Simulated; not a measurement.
# How long does r²SCAN take for LaNiSn2?

The system is a crystal of composition LaNiSn2. A relaxation of cell and atoms at the r²SCAN level (8 atoms, 8×8×8 k mesh) needed 2.1 min, on 8 threads of an Arm Neoverse V2. Every run below took under five minutes.

Starting cell: 8 atoms, space group Cmcm, edges of 9.449, 9.449 and 4.566 Å, angles of 90°, 90° and 152.1°, 23.80 Å³ per atom. Relaxations of cell and atoms, run with an electronic-structure code. Settings: an 8×8×8 k mesh; no spin polarisation. Each one ran with 8 threads of an Arm Neoverse V2.
- PBE (plane waves to 420 eV with PAW): 61 s; relaxed volume 23.96 Å³/atom, no gap
- PBEsol (plane waves to 420 eV with PAW): 80 s; relaxed volume 22.85 Å³/atom, no gap
- r²SCAN (plane waves to 500 eV with PAW; also fields on a grid): 2.1 min; relaxed volume 23.56 Å³/atom, no gap

No ratio to PBE is drawn for r²SCAN, since the runs differ in settings.

The r²SCAN run was launched with `dft run input.yaml --threads 8 --pin off --max-ram 14336MiB --backend cpu --events-out ev --progress --plain --runs-dir out`.

Times are wall-clock times, each measured once on a shared host, where other jobs can slow it. The program was a development build of December 2026, and later builds may differ in speed. Results belong to these settings; their convergence is not shown here.
